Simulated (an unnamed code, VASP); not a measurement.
# The cost of calculations on LaRh

The system is a crystal of composition LaRh. A relaxation of cell and atoms at the r²SCAN+rVV10 level (4 atoms, 8×8×8 k mesh) needed 90 s in the unnamed code, on 2 threads of an AMD EPYC 7R13 (Zen 3).

Starting cell: 4 atoms, space group I4/mmm, edges of 6.714 Å, angles of 146.1°, 146.1° and 48.7°, 23.43 Å³ per atom. Relaxation of cell and atoms, run with the unnamed code. Settings: plane waves to 500 eV with PAW; an 8×8×8 k mesh; no spin polarisation. r²SCAN+rVV10 took 90 s on 2 threads of an AMD EPYC 7R13 (Zen 3). Result: relaxed volume 23.97 Å³/atom, no gap.

The cell is the same as at the start above. Single point with forces and stress, run with VASP 6.6.1. Settings: plane waves to 500 eV with PAW (La, Rh_pv); an 8×8×8 k mesh; no spin polarisation; PBEsol. Result: no gap, pressure 0.1 GPa, largest force 0.015 eV/Å.

The r²SCAN+rVV10 run was launched with `dft run input.yaml --threads 2 --pin off --max-ram 29491MiB --backend cpu --events-out ev --progress --plain --runs-dir out`.

Each time is the wall time of a single run on a shared host, where other jobs can slow it. The unnamed code was a development build of December 2026, and later builds may differ in speed. The results hold for the settings shown, and need not be converged.
